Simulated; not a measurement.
# The cost of calculations on CHBrSiSn

CHBrSiSn (SMILES Br[Si]1=[Sn]=[CH]1) has 5 atoms, and is taken here as neutral and with spin multiplicity 3, which need not be its ground state. A run at the r²SCAN-D4/def2-SVP level (95 basis functions) took 7.2 s, on 1 thread of an Intel Xeon Platinum 8259CL (Cascade Lake).

Neighbour distances include: Sn–Si 2.73 Å, Sn–C 2.12 Å, Si–Br 2.34 Å, Si–C 1.84 Å. Single points, computed with an electronic-structure code. Settings: unrestricted. Each run used 1 thread of an Intel Xeon Platinum 8259CL (Cascade Lake).
- r²SCAN-D4 (def2-SVP, 95 functions; no search from other starts; core potential): 7.2 s; energy −3116.19123 hartree
- HF (STO-3G, 60 functions): 11 s; energy −8831.44911 hartree

No ratio is drawn from the two times, since the runs differ in settings.

The r²SCAN-D4/def2-SVP run was launched with `dft run input.yaml --threads 1 --pin off --max-ram 2610MiB --events-out events.jsonl --progress --plain --runs-dir runs`.

Times are wall-clock times, each measured once on a shared host, where other jobs can slow it. The program was a development build of December 2026, and later builds may differ in speed. Unless noted, its times include a search for a lower state from other starts. The results hold for the settings shown, and need not be converged.
